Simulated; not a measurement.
# Ge3H8O10: results and run times by method

Ge3H8O10 has 21 atoms, and is taken here with a charge of −1 and with spin multiplicity 2. A run at the PBE0-D4/def2-SVP level (276 basis functions) needed 72 s, on 4 threads of an Intel Xeon at 2.5 GHz.

Neighbour distances: Ge–O 1.65 to 2.17 Å, O–O 1.46 to 1.57 Å, Ge–H 1.53 Å, O–H 0.98 to 1.01 Å. Single points, computed with an electronic-structure code. Settings: def2-SVP (276 functions); unrestricted; no search from other starts. Each run used 4 threads of an Intel Xeon at 2.5 GHz.

| Method | Energy (hartree) | Wall time | Notes |
| --- | --- | --- | --- |
| PBE-D4 | −6985.01453 | 23 s | started from an earlier run |
| PBE0-D4 | −6985.10198 | 72 s |  |

No ratio is drawn from the two times, since the runs differ in settings. The highest filled level lies above zero in at least one run, where the extra charge is then held only by the finite basis.

The PBE0-D4 run was launched with `dft run in.yaml --threads 4 --pin off --events-out ev --progress --plain --max-ram 6963MiB`.

Times are wall-clock times, each measured once on a host shared with other jobs, which makes it rough. The times of the program are those of a development build of December 2026. The results hold for the settings shown, and need not be converged.
